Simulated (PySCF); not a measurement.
# What BP86 and PBE0 cost for Sn2H4Se2

Sn2H4Se2 has 8 atoms, and is taken here as neutral and with spin multiplicity 1. A run at the PBE0-D3(BJ)/ma-def2-SVP level (152 basis functions) took 5.6 s in PySCF, on 1 thread of an Intel Xeon 6975P-C (Granite Rapids).

Neighbour distances: Sn–Sn 3.41 Å, Sn–Se 2.58 to 2.59 Å, Sn–H 1.73 Å. Single point, run with PySCF 2.14.0 (with in-house routines). Settings: ma-def2-SVP (152 functions); density fitting; core potential. PBE0-D3(BJ) took 5.6 s on 1 thread of an Intel Xeon 6975P-C (Granite Rapids). Result: energy −5233.06176 hartree, HOMO–LUMO gap 4.97 eV.

Another geometry was used too. Neighbour distances: Sn–Sn 3.38 Å, Sn–Se 2.56 Å, Sn–H 1.71 Å. Single point with fields on a grid, computed with PySCF 2.14.0 (with in-house routines). Settings: ma-def2-SVP (152 functions); density fitting; core potential. BP86-D3(BJ) took 25 s on 1 thread of an Arm Neoverse V2. Result: energy −5234.41607 hartree, HOMO–LUMO gap 3.19 eV.

Times are wall-clock times, each measured once on a shared host, where other jobs can slow it. Results belong to these settings; their convergence is not shown here.
